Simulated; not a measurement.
# In2H6S2 at 2 levels of theory: results, times and hardware

In2H6S2 has 10 atoms, and is taken here as neutral and with spin multiplicity 1. A run at the CCSD(T)/def2-SVP level (118 basis functions) took 15 s, on 2 threads of an Intel Xeon Platinum 8488C (Sapphire Rapids). Every run below took under a minute.

Neighbour distances: In–In 3.20 Å, In–S 2.41 to 2.63 Å, In–H 1.71 to 1.95 Å, S–H 1.35 Å. Single points, computed with an electronic-structure code. Settings: core potential. Hardware for each run: 2 threads of an Intel Xeon Platinum 8488C (Sapphire Rapids).

| Method | Basis | Energy (hartree) | Correlation energy (hartree) | Wall time | Notes |
| --- | --- | --- | --- | --- | --- |
| MP2 | def2-TZVPP (268 functions) | −1178.01711 | −0.96556 | 12 s | 18 frozen orbitals |
| CCSD(T) | def2-SVP (118 functions) | −1177.30528 | −0.54648 | 15 s | 18 frozen orbitals |

No ratio is drawn from the two times, since the runs differ in settings.

The CCSD(T)/def2-SVP run was launched with `dft run input.yaml --threads 2 --pin off --max-ram 5220MiB --events-out events.jsonl --progress --plain --runs-dir runs`.

Times are wall-clock times, each measured once on a host shared with other jobs, which makes it rough. The times of the program are those of a development build of December 2026. Unless noted, its times include a search for a lower state from other starts. Results belong to these settings; their convergence is not shown here.
